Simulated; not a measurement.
# Zn8S8: results and run times by method

The system is an interface cell of composition Zn8S8. A run at the HSE06 level (16 atoms, 6×6×1 k mesh) finished in 70 s, on 4 threads of an AMD EPYC 9R14 (Zen 4). Every run below took under five minutes.

Cell: 16 atoms, edges of 3.849, 3.849 and 25.155 Å, angles of 90°, 90° and 120°. Single points with fields on a grid, run with an electronic-structure code. Settings: plane waves to 420 eV with PAW (an earlier set); no spin polarisation. Hardware for each run: 4 threads of an AMD EPYC 9R14 (Zen 4).
- PBE-D3(BJ) (9×9×2 mesh; also forces): 15 s; gap 2.02 eV, largest force 0.008 eV/Å
- HSE06 (6×6×1 mesh): 70 s; gap 3.24 eV

No ratio is drawn from the two times, since the runs differ in settings.

Another structure of this composition, at the start: 16 atoms, edges of 3.797, 3.797 and 24.803 Å, angles of 90°, 90° and 120°. Relaxation of the atoms and part of the cell, computed with an electronic-structure code. Further output: fields on a grid. Settings: plane waves to 500 eV with PAW (an earlier set); a 12×12×2 k mesh; no spin polarisation. r²SCAN+rVV10 took 4.1 min on 4 threads of an Intel Xeon Platinum 8259CL (Cascade Lake). Result: gap 2.72 eV.

The HSE06 run was launched with `dft run input.yaml --threads 4 --pin off --max-ram 10240MiB --backend cpu --events-out ev --progress --plain --runs-dir out`.

Times are wall-clock times, each measured once on a shared host, where other jobs can slow it. The times of the program are those of a development build of December 2026. Gaps lie between the cell's highest filled and lowest empty level on the k mesh. Results belong to these settings; their convergence is not shown here.
